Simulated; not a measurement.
What r²SCAN and CCSD(T) cost for C3H7BSi

C3H7BSi (SMILES BC#CC[SiH3]) has 12 atoms, and is taken here as neutral and with spin multiplicity 1. A run at the CCSD(T)/def2-SVP level (109 basis functions) needed 10 s, on 2 threads of an Arm Neoverse V2. Every run below took under a minute.

Neighbour distances include: Si–C 1.92 Å, C–C 1.23 to 1.44 Å, B–C 1.50 Å, Si–H 1.49 Å. Single points, run with an electronic-structure code. Each one ran with 2 threads of an Arm Neoverse V2.

Method   Basis                       Energy (hartree)  Correlation energy (hartree)  Wall time  Notes
MP2      def2-TZVPP (264 functions)  −431.99019        −0.69586                      7.2 s      9 frozen orbitals
CCSD(T)  def2-SVP (109 functions)    −431.68782        −0.65241                      10 s       9 frozen orbitals

No cost ratio is given, since the runs differ in settings.

Another geometry was used too. Neighbour distances include: Si–C 1.92 Å, C–C 1.21 to 1.43 Å, B–C 1.49 Å, Si–H 1.46 to 1.47 Å. Single point, run with an electronic-structure code. Settings: def2-SVP (109 functions); no search from other starts. r²SCAN-D4 took 1.8 s on 2 threads of an Arm Neoverse V2. Result: energy −432.47271 hartree, HOMO–LUMO gap 3.95 eV.

The CCSD(T)/def2-SVP run was launched with:
    dft run input.yaml --threads 2 --pin off --max-ram 5220MiB --events-out events.jsonl --progress --plain --runs-dir runs

Each time is the wall time of a single run on a host shared with other jobs, which makes it rough. The program was a development build of December 2026, and later builds may differ in speed. Unless noted, its times include a search for a lower state from other starts. Results belong to these settings; their convergence is not shown here.
